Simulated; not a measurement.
C2H4BeGe at 3 levels of theory: results, times and hardware

C2H4BeGe (SMILES [BeH][CH]1[CH2][Ge]1) has 8 atoms, and is taken here as neutral and with spin multiplicity 1. A run at the CCSD(T)/def2-TZVP level (153 basis functions) needed 59 s, on 2 threads of an Intel Xeon at 2.5 GHz (Skylake/Cascade Lake).

Neighbour distances include: Ge–C 2.04 to 2.09 Å, C–C 1.48 Å, Be–C 1.64 Å, C–H 1.09 to 1.10 Å. Single points, run with an electronic-structure code. Hardware for each run: 2 threads of an Intel Xeon at 2.5 GHz (Skylake/Cascade Lake).

Method   Basis                       Energy (hartree)  Correlation energy (hartree)  HOMO–LUMO gap (eV)  Dipole (D)  Wall time  Notes
PBE0     def2-TZVPD (186 functions)  −2169.94210       –                             3.18                1.58        11 s       also forces
CCSD(T)  def2-TZVP (153 functions)   −2168.71140       −0.68740                      –                   –           59 s       11 frozen orbitals

No cost ratio is given, since the runs differ in settings.

Another geometry was used too. Neighbour distances include: Ge–C 1.97 to 2.02 Å, C–C 1.52 Å, Be–C 1.64 Å, C–H 1.09 Å. Single point, run with an electronic-structure code. Settings: def2-SVP (89 functions); no search from other starts. r²SCAN-D4 took 2.5 s on 2 threads of an Intel Xeon at 2.5 GHz (Skylake/Cascade Lake). Result: energy −2169.88280 hartree, HOMO–LUMO gap 1.78 eV.

The CCSD(T)/def2-TZVP run was launched with:
    dft run input.yaml --threads 2 --pin off --max-ram 4350MiB --events-out events.jsonl --progress --plain --runs-dir runs

Times are wall-clock times, each measured once on a shared host, where other jobs can slow it. The times of the program are those of a development build of December 2026. Unless noted, its times include a search for a lower state from other starts. The results hold for the settings shown, and need not be converged.
